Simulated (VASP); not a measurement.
ErPd3: results and run times by method

The system is a crystal of composition ErPd3. A run at the r²SCAN level (4 atoms, 3×3×3 k mesh) needed 4.5 min in VASP, with 1 MPI rank on an Intel Xeon 6975P-C (Granite Rapids). Every run below took under ten minutes.

Cell: 4 atoms, space group Pm-3m, edges of 4.061 Å, angles of 90°, 16.74 Å³ per atom. Single points with populations, run with VASP 6.6.1. Settings: spin-polarised.

Method  Basis                 k mesh  Gap (eV)  Pressure (GPa)  Net moment (μB)  Wall time  Hardware                                                 Notes
PBE+U   PAW (Er, Pd), 600 eV  8×8×8   none      5.3             3.01             5.7 min    1 MPI rank, Intel Xeon Platinum 8488C (Sapphire Rapids)  U = 5 eV on Er
r²SCAN  PAW (Er, Pd), 800 eV  3×3×3   none      2.9             2.94             4.5 min    1 MPI rank, Intel Xeon 6975P-C (Granite Rapids)

No ratio is drawn from the two times, since the runs differ in hardware and settings. The time of r²SCAN includes a first step with PBE, which took 94 s.

Each step of the r²SCAN run was launched with:
    mpirun -np 1 vasp_std > vasp.out

Times are wall-clock times, each measured once on a shared host, where other jobs can slow it. The 3×3×3 mesh is coarse, and a denser one would cost more. Some runs may not have reached the lowest state. The results hold for the settings shown, and need not be converged.
